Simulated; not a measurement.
# Timings for Mg3N2: PBE, CCSD(T) and more

Mg3N2 has 5 atoms, and is taken here with a charge of +1 and with spin multiplicity 4, which need not be its ground state. A run at the CCSD(T)/def2-SVP level (82 basis functions) took 19 s, on 4 threads of an Arm Neoverse V2, building on an earlier run. Every run below took under a minute.

Neighbour distances: Mg–Mg 2.99 Å, Mg–N 2.13 to 2.56 Å, N–N 1.19 Å. Single points, computed with an electronic-structure code. Settings: unrestricted; no search from other starts; started from an earlier run. Each run used 4 threads of an Arm Neoverse V2.

| Method | Basis | Energy (hartree) | Correlation energy (hartree) | Wall time | Notes |
| --- | --- | --- | --- | --- | --- |
| PBE-D4 | def2-TZVP (158 functions) | −709.03846 | – | 2.6 s |  |
| revPBE-D4 | def2-TZVP (158 functions) | −709.37904 | – | 2.6 s |  |
| r²SCAN-D4 | def2-TZVP (158 functions) | −709.38373 | – | 6.5 s |  |
| HF | def2-TZVP (158 functions) | −707.57054 | – | 4.4 s |  |
| HSE06-D4 | def2-TZVP (158 functions) | −709.06166 | – | 3.8 s |  |
| PBE0-D4 | def2-TZVP (158 functions) | −709.08281 | – | 4.2 s |  |
| ωB97M-V | def2-TZVP (158 functions) | −709.45110 | – | 26 s |  |
| MP2 | def2-TZVP (158 functions) | −708.47236 | −0.90180 | 2.9 s | 5 frozen orbitals |
| RPA@PBE | def2-TZVP (158 functions) | −708.94365 | −1.43081 | 4.8 s | 5 frozen orbitals |
| CCSD(T) | def2-SVP (82 functions) | −707.62458 | −0.39868 | 19 s | 5 frozen orbitals |

No ratio to PBE-D4/def2-TZVP is drawn for the higher levels, because of different settings or a start from an earlier run.

The CCSD(T)/def2-SVP run was launched with `dft run in.yaml --threads 4 --pin off --events-out ev --progress --plain --max-ram 3916MiB`.

Each time is the wall time of a single run on a host shared with other jobs, which makes it rough. The times of the program are those of a development build of December 2026. Results belong to these settings; their convergence is not shown here.
